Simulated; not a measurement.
# Timings for TaNH4O3: PBE, PBE0 and more

TaNH4O3 has 9 atoms, and is taken here with a charge of +1 and with spin multiplicity 2. A run at the PBE0-D4/def2-TZVP level (188 basis functions) finished in 14 s, on 4 threads of an Arm Neoverse V2, building on an earlier run. Every run below took under a minute.

Neighbour distances: Ta–O 1.91 Å, Ta–N 1.77 Å, O–H 0.96 Å, N–H 1.01 Å. Single points, computed with an electronic-structure code. Settings: def2-TZVP (188 functions); unrestricted; no search from other starts; core potential; started from an earlier run. Each one ran with 4 threads of an Arm Neoverse V2.

| Method | Energy (hartree) | Wall time |
| --- | --- | --- |
| PBE-D4 | −339.58237 | 9.0 s |
| r²SCAN-D4 | −339.73804 | 27 s |
| PBE0-D4 | −339.52186 | 14 s |

No ratio to PBE-D4 is drawn for r²SCAN-D4 or PBE0-D4, because of a start from an earlier run.

The PBE0-D4 run was launched with `dft run in.yaml --threads 4 --pin off --events-out ev --progress --plain --max-ram 3916MiB`.

Each time is the wall time of a single run on a host shared with other jobs, which makes it rough. The times of the program are those of a development build of December 2026. The results hold for the settings shown, and need not be converged.
